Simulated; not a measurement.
# How long does CCSD(T) take for BSiHCl2?

BSiHCl2 has 5 atoms, and is taken here as neutral and with spin multiplicity 1. A run at the CCSD(T)/def2-TZVPP level (171 basis functions) needed 21 s, on 2 threads of an Intel Xeon Platinum 8488C (Sapphire Rapids). Every run below took under a minute.

Neighbour distances: Si–Cl 2.05 to 2.06 Å, B–Si 2.14 Å, Si–H 1.48 Å. Single points, run with an electronic-structure code. Settings: def2-TZVPP (171 functions). Each one ran with 2 threads of an Intel Xeon Platinum 8488C (Sapphire Rapids).
- PBE-D4: 1.4 s; energy −1234.76528 hartree
- r²SCAN-D4: 2.5 s; energy −1235.22053 hartree
- B3LYP-D4: 1.8 s; energy −1235.39097 hartree
- PBE0-D4: 2.0 s; energy −1234.87139 hartree, HOMO–LUMO gap 3.31 eV
- ωB97M-V: 4.7 s; energy −1235.25884 hartree
- CCSD(T) (16 frozen orbitals): 21 s; energy −1233.84317 hartree, correlation energy −0.63975 hartree

At the same numerical settings on the same kind of machine, r²SCAN-D4 took about 1.8 times as long as PBE-D4, ωB97M-V about 3.3 times and CCSD(T) about 15 times.

The CCSD(T) run was launched with `dft run in.yaml --threads 2 --pin off --events-out ev --progress --plain --max-ram 4352MiB`.

Each time is the wall time of a single run on a shared host, where other jobs can slow it. The times of the program are those of a development build of December 2026. Unless noted, its times include a search for a lower state from other starts. Results belong to these settings; their convergence is not shown here.
